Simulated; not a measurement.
# Timings for NiSe2: PBE, HSE06 and more

The system is a crystal of composition NiSe2. A run at the HSE06 level (3 atoms, 6×6×6 k mesh) took 6.1 min, on 2 threads of an Intel Xeon at 2.5 GHz (Skylake/Cascade Lake).

Cell: 3 atoms, space group R3m, edges of 5.787 Å, angles of 34.9°, 18.92 Å³ per atom. Single points with forces and stress, run with an electronic-structure code. Settings: no spin polarisation. Each run used 2 threads of an Intel Xeon at 2.5 GHz (Skylake/Cascade Lake).

| Method | Basis | k mesh | Gap (eV) | Pressure (GPa) | Largest force (eV/Å) | Wall time | Notes |
| --- | --- | --- | --- | --- | --- | --- | --- |
| PBE | PAW, 420 eV | 8×8×8 | none | 3.1 | 0.308 | 23 s | also bands on a path and fields on a grid |
| r²SCAN | PAW, 500 eV | 8×8×8 | none | 1.2 | 0.038 | 39 s | also bands on a path |
| HSE06 | PAW, 420 eV | 6×6×6 | none | −0.2 | 0.614 | 6.1 min | also fields on a grid |

No ratio to PBE is drawn for r²SCAN or HSE06, since the runs differ in settings.

Starting cell: 3 atoms, space group R3m, edges of 5.678 Å, angles of 35.1°, 18.06 Å³ per atom. Relaxation of cell and atoms, run with an electronic-structure code. Settings: plane waves to 500 eV with PAW; an 8×8×8 k mesh; no spin polarisation. r²SCAN+rVV10 took 4.8 min on 2 threads of an Intel Xeon at 2.5 GHz (Skylake/Cascade Lake). Result: relaxed volume 18.93 Å³/atom, no gap.

The HSE06 run was launched with `dft run input.yaml --threads 2 --pin off --max-ram 2211MiB --backend cpu --events-out ev --progress --plain --runs-dir out`.

Each time is the wall time of a single run on a shared host, where other jobs can slow it. The program was a development build of December 2026, and later builds may differ in speed. Results belong to these settings; their convergence is not shown here.
